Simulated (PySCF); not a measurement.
# CrHO3F: results and run times by method

The system is CrHO3F in a periodic box. A run at the G₀W₀@PBE0 level (6 atoms, 1×1×1 k mesh) took 59 s in PySCF, on 2 threads of an Arm Neoverse V2, building on an earlier run. Every run below took under five minutes.

Cell: 6 atoms, edges of 13.000, 12.000 and 12.000 Å, angles of 90°. Single points, run with PySCF 2.14.0. Settings: Gaussian basis 6-31g* (all-electron); a 1×1×1 k mesh; no spin polarisation; integrals read from an earlier run. Each run used 2 threads of an Arm Neoverse V2.

| Method | Gap (eV) | Correlation energy (eV/atom) | Wall time | Notes |
| --- | --- | --- | --- | --- |
| RPA@PBE | – | −8.224 | 52 s | 9 frozen bands; time includes a second solve with a finite-size correction |
| G₀W₀@PBE0 | 9.89 | – | 59 s | 9 frozen bands |

No ratio is drawn from the two times, because of a start from an earlier run. The 9.89 eV of G₀W₀@PBE0 is a quasiparticle gap; its starting point has 5.71 eV.

The G₀W₀@PBE0 run was launched with `OMP_NUM_THREADS=2 python -u run.py > log`.

Times are wall-clock times, each measured once on a host shared with other jobs, which makes it rough. Gaps lie between the cell's highest filled and lowest empty level on the k mesh. The results hold for the settings shown, and need not be converged.
